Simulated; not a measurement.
# The cost of calculations on Al2BH5O

Al2BH5O (SMILES B[O][AlH][AlH2]) has 9 atoms, and is taken here as neutral and with spin multiplicity 1. A run at the CCSD(T)/def2-TZVPP level (216 basis functions) needed 62 s, on 2 threads of an Arm Neoverse V1. Every run below took under five minutes.

Neighbour distances include: Al–Al 2.59 Å, Al–O 1.70 Å, B–O 1.33 Å, Al–H 1.59 Å. Single points, computed with an electronic-structure code. Settings: def2-TZVPP (216 functions). Each run used 2 threads of an Arm Neoverse V1.
- PBE-D4: 2.4 s; energy −587.63686 hartree
- r²SCAN-D4: 5.5 s; energy −587.92956 hartree
- B3LYP-D4: 3.4 s; energy −588.11415 hartree
- PBE0-D4: 3.6 s; energy −587.69401 hartree, HOMO–LUMO gap 4.82 eV
- ωB97M-V: 12 s; energy −587.96096 hartree
- CCSD(T) (12 frozen orbitals): 62 s; energy −586.96940 hartree, correlation energy −0.54979 hartree

At the same numerical settings on the same kind of machine, r²SCAN-D4 took about 2.3 times as long as PBE-D4, ωB97M-V about 4.9 times and CCSD(T) about 26 times.

The CCSD(T) run was launched with `dft run in.yaml --threads 2 --pin off --events-out ev --progress --plain --max-ram 4352MiB`.

Each time is the wall time of a single run on a shared host, where other jobs can slow it. The times of the program are those of a development build of December 2026. Unless noted, its times include a search for a lower state from other starts. Results belong to these settings; their convergence is not shown here.
